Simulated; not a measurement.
# Timings for BNH6O3: r²SCAN and PBE0

BNH6O3 (SMILES O[NH2+][BH-](O)O) has 11 atoms, and is taken here as neutral and with spin multiplicity 3, which need not be its ground state. A run at the PBE0/def2-TZVPD level (248 basis functions) needed 41 s, on 2 threads of an Arm Neoverse V2. Every run below took under a minute.

Neighbour distances include: N–O 1.38 Å, B–O 1.42 to 1.45 Å, B–N 1.70 Å, O–H 0.96 to 1.00 Å. Single point, run with an electronic-structure code. Settings: def2-TZVPD (248 functions); unrestricted. PBE0 took 41 s on 2 threads of an Arm Neoverse V2. Result: energy −308.47825 hartree.

Another geometry was used too. Neighbour distances include: N–O 1.40 Å, B–O 1.43 to 1.45 Å, B–N 1.71 Å, O–H 0.96 to 1.00 Å. Single point, computed with an electronic-structure code. Settings: def2-SVP (100 functions); unrestricted; no search from other starts. r²SCAN-D4 took 4.2 s on 2 threads of an Arm Neoverse V2. Result: energy −308.26699 hartree.

The PBE0/def2-TZVPD run was launched with `dft run input.yaml --threads 2 --pin off --max-ram 5220MiB --events-out events.jsonl --progress --plain --runs-dir runs`.

Each time is the wall time of a single run on a host shared with other jobs, which makes it rough. The times of the program are those of a development build of December 2026. Unless noted, its times include a search for a lower state from other starts. Results belong to these settings; their convergence is not shown here.
